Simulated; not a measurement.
# What PBE and PBE0 cost for C12H15F9N2O3S

C12H15F9N2O3S has 42 atoms, and is taken here with a charge of +1 and with spin multiplicity 2. A run at the PBE0-D4/def2-TZVP level (933 basis functions) finished in 25 s, on one NVIDIA H100 GPU and 2 threads of an AMD EPYC 7R13 (Zen 3). Every run below took under a minute.

Neighbour distances include: S–O 1.49 to 1.51 Å, C–S 1.89 Å, C–F 1.34 to 1.37 Å, C–N 1.34 to 1.47 Å. No bond of normal length joins C8H15N2 and C4F9O3S, which come within 2.08 Å. Single points, run with an electronic-structure code. Settings: def2-TZVP (933 functions); unrestricted; no search from other starts; density fitting. Each run used one NVIDIA H100 GPU and 2 threads of an AMD EPYC 7R13 (Zen 3).
- PBE-D4 (started from an earlier run): 18 s; energy −2096.76721 hartree
- PBE0-D4: 25 s; energy −2096.78566 hartree
- r²SCAN0-D4 (started from an earlier run): 21 s; energy −2097.60404 hartree

No ratio to PBE-D4 is drawn for PBE0-D4 or r²SCAN0-D4, because of different settings or a start from an earlier run.

The PBE0-D4 run was launched with `dft run in.yaml --threads 2 --pin off --events-out ev --progress --plain --max-ram 32768MiB --backend cuda --devices 0, --max-vram 18GiB`.

Each time is the wall time of a single run on a shared host, where other jobs can slow it. Other jobs may have used the GPU too. The times of the program are those of a development build of December 2026. The results hold for the settings shown, and need not be converged.
